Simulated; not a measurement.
# What r²SCAN and CCSD(T) cost for C4H4B2F2

C4H4B2F2 (SMILES FB1C=CBC(F)=C1) has 12 atoms, and is taken here as neutral and with spin multiplicity 1. A run at the CCSD(T)/def2-SVP level (132 basis functions) needed 24 s, on 4 threads of an Arm Neoverse V1. Every run below took under a minute.

Neighbour distances include: C–F 1.33 Å, B–F 1.33 Å, C–C 1.35 Å, B–C 1.55 to 1.58 Å. Single points, computed with an electronic-structure code. Each run used 4 threads of an Arm Neoverse V1.
- MP2 (def2-TZVPP, 304 functions; 8 frozen orbitals): 7.2 s; energy −403.53481 hartree, correlation energy −1.28517 hartree
- CCSD(T) (def2-SVP, 132 functions; 8 frozen orbitals): 24 s; energy −402.88151 hartree, correlation energy −1.10488 hartree

No cost ratio is given, since the runs differ in settings.

Another geometry was used too. Neighbour distances include: C–F 1.36 Å, B–F 1.32 Å, C–C 1.34 to 1.35 Å, B–C 1.55 to 1.57 Å. Single point, run with an electronic-structure code. Settings: def2-SVP (132 functions); no search from other starts. r²SCAN-D4 took 1.9 s on 4 threads of an Arm Neoverse V1. Result: energy −403.72735 hartree.

The CCSD(T)/def2-SVP run was launched with `dft run input.yaml --threads 4 --pin off --max-ram 7830MiB --events-out events.jsonl --progress --plain --runs-dir runs`.

Times are wall-clock times, each measured once on a shared host, where other jobs can slow it. The program was a development build of December 2026, and later builds may differ in speed. Unless noted, its times include a search for a lower state from other starts. Results belong to these settings; their convergence is not shown here.
